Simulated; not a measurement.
# AlSnSiH5ClF at 2 levels of theory: results, times and hardware

AlSnSiH5ClF has 10 atoms, and is taken here as neutral and with spin multiplicity 1. A run at the r²SCAN-D4/def2-SVP level (119 basis functions) needed 1.8 s, on 2 threads of an Intel Xeon 6975P-C (Granite Rapids). Every run below took under ten seconds.

Neighbour distances include: Sn–Cl 2.57 Å, Sn–Si 2.64 Å, Al–Sn 2.95 Å, Al–Cl 2.17 Å. Single points, computed with an electronic-structure code. Hardware for each run: 2 threads of an Intel Xeon 6975P-C (Granite Rapids).
- r²SCAN-D4 (def2-SVP, 119 functions; no search from other starts; core potential): 1.8 s; energy −1308.91740 hartree, HOMO–LUMO gap 2.64 eV
- HF (STO-3G, 64 functions): 0.70 s; energy −7043.49432 hartree

No cost ratio is given, since the runs differ in settings.

The r²SCAN-D4/def2-SVP run was launched with `dft run input.yaml --threads 2 --pin off --max-ram 4350MiB --events-out events.jsonl --progress --plain --runs-dir runs`.

Times are wall-clock times, each measured once on a shared host, where other jobs can slow it. The times of the program are those of a development build of December 2026. Unless noted, its times include a search for a lower state from other starts. The results hold for the settings shown, and need not be converged.
